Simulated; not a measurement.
# CaBO3: results and run times by method

The system is a crystal of composition CaBO3. A run at the r²SCAN level (10 atoms, 8×6×4 k mesh) finished in 6.1 min, on 2 threads of an AMD EPYC (Zen 3). Every run below took under ten minutes.

Cell: 10 atoms, space group P2_1/m, edges of 3.673, 5.479 and 6.635 Å, angles of 90°, 93.5° and 90°, 13.33 Å³ per atom. Single points with forces, stress and populations, computed with an electronic-structure code. Settings: spin-polarised.

| Method | Basis | k mesh | Gap (eV) | Pressure (GPa) | Largest force (eV/Å) | Net moment (μB) | Wall time | Hardware | Notes |
| --- | --- | --- | --- | --- | --- | --- | --- | --- | --- |
| PBE | PAW, 420 eV | 6×4×4 | 0.36 | −0.4 | 0.132 | 2.00 | 57 s | 1 thread, Arm Neoverse V1 |  |
| r²SCAN | PAW, 500 eV | 8×6×4 | 0.54 | −3.4 | 0.894 | 2.00 | 6.1 min | 2 threads, AMD EPYC (Zen 3) | also Bader charges and fields on a grid |

No cost ratio is given, since the runs differ in hardware and settings.

The r²SCAN run was launched with `dft run input.yaml --threads 2 --pin off --max-ram 4096MiB --backend cpu --events-out ev --progress --plain --runs-dir out`.

Times are wall-clock times, each measured once on a host shared with other jobs, which makes it rough. The program was a development build of December 2026, and later builds may differ in speed. With spin, its times can include a search for a lower state. Gaps are read on the k mesh, which can miss the band edges. Results belong to these settings; their convergence is not shown here.
